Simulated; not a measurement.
# Timings for InSiN2H7O: HF and r²SCAN

InSiN2H7O (SMILES [NH2][InH][SiH](N)O) has 12 atoms, and is taken here as neutral and with spin multiplicity 1. A run at the r²SCAN-D4/def2-SVP level (121 basis functions) finished in 1.6 s, on 2 threads of an Intel Xeon 6975P-C (Granite Rapids). Every run below took under ten seconds.

Neighbour distances include: In–Si 2.59 Å, In–N 2.06 Å, Si–O 1.64 Å, Si–N 1.73 Å. Single points, run with an electronic-structure code. Each one ran with 2 threads of an Intel Xeon 6975P-C (Granite Rapids).
- r²SCAN-D4 (def2-SVP, 121 functions; no search from other starts; core potential): 1.6 s; energy −668.32735 hartree, HOMO–LUMO gap 3.92 eV
- HF (STO-3G, 58 functions): 0.54 s; energy −6153.91036 hartree

No cost ratio is given, since the runs differ in settings.

The r²SCAN-D4/def2-SVP run was launched with `dft run input.yaml --threads 2 --pin off --max-ram 5220MiB --events-out events.jsonl --progress --plain --runs-dir runs`.

Each time is the wall time of a single run on a shared host, where other jobs can slow it. The times of the program are those of a development build of December 2026. Unless noted, its times include a search for a lower state from other starts. The results hold for the settings shown, and need not be converged.
